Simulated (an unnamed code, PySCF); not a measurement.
# Timings for CH7ClSi2: PBE, CCSD(T) and more

CH7ClSi2 (SMILES [SiH3][SiH2]CCl) has 11 atoms, and is taken here as neutral and with spin multiplicity 1. A run at the CCSD(T)/def2-TZVPP level (255 basis functions) took 93 s in the unnamed code, on 4 threads of an Arm Neoverse V2.

Neighbour distances include: Si–Si 2.34 Å, C–Cl 1.79 Å, Si–C 1.89 Å, Si–H 1.49 Å. Single points, run with the unnamed code. Hardware for each run: 4 threads of an Arm Neoverse V2.

| Method | Basis | Energy (hartree) | Correlation energy (hartree) | HOMO–LUMO gap (eV) | Dipole (D) | Wall time | Notes |
| --- | --- | --- | --- | --- | --- | --- | --- |
| PBE-D4 | def2-TZVPP (255 functions) | −1080.99414 | – | 5.30 | 1.46 | 2.3 s | also forces |
| r²SCAN-D4 | def2-TZVPP (255 functions) | −1081.43039 | – | 5.81 | 1.59 | 4.6 s | also forces |
| B3LYP-D4 | def2-TZVPP (255 functions) | −1081.62018 | – | 7.02 | 1.56 | 4.5 s | also forces |
| PBE0-D4 | def2-TZVPP (255 functions) | −1081.09969 | – | 7.43 | – | 2.9 s |  |
| ωB97X-V | def2-TZVPP (255 functions) | −1081.37164 | – | 11.81 | – | 7.5 s |  |
| B2PLYP | def2-TZVPP (255 functions) | −1081.12275 | – | – | – | 4.6 s | 16 frozen orbitals |
| MP2 | def2-QZVPP (477 functions) | −1080.05145 | −0.66851 | – | – | 18 s | 16 frozen orbitals |
| CCSD(T) | def2-TZVPP (255 functions) | −1080.06542 | −0.71516 | – | – | 93 s | 16 frozen orbitals |

On like hardware and at like settings, r²SCAN-D4/def2-TZVPP took about 2.0 times as long as PBE-D4/def2-TZVPP, and B3LYP-D4/def2-TZVPP about 2.0 times. No ratio to PBE-D4/def2-TZVPP is drawn for the other higher levels, since the runs differ in settings.

Another geometry was used too. Neighbour distances include: Si–Si 2.31 Å, C–Cl 1.79 Å, Si–C 1.92 Å, Si–H 1.46 to 1.47 Å. TDDFT calculations with polarisability, run with PySCF 2.14.0 (with in-house routines). Settings: def2-SVPD (151 functions); density fitting.

| Method | Lowest singlet excitation (eV) | HOMO–LUMO gap (eV) | Hardware | Notes |
| --- | --- | --- | --- | --- |
| revPBE | 5.66 | 5.38 | 1 thread, Arm Neoverse V2 | 6 singlets; Tamm–Dancoff |
| PBE0 | 6.24 | 7.44 | 1 thread, Arm Neoverse N1 | 6 singlets and 2 triplets; also fields on a grid |

The CCSD(T)/def2-TZVPP run was launched with `dft run in.yaml --threads 4 --pin off --events-out ev --progress --plain --max-ram 10444MiB`.

Each time is the wall time of a single run on a host shared with other jobs, which makes it rough. The unnamed code was a development build of December 2026, and later builds may differ in speed. Unless noted, its times include a search for a lower state from other starts. The results hold for the settings shown, and need not be converged.
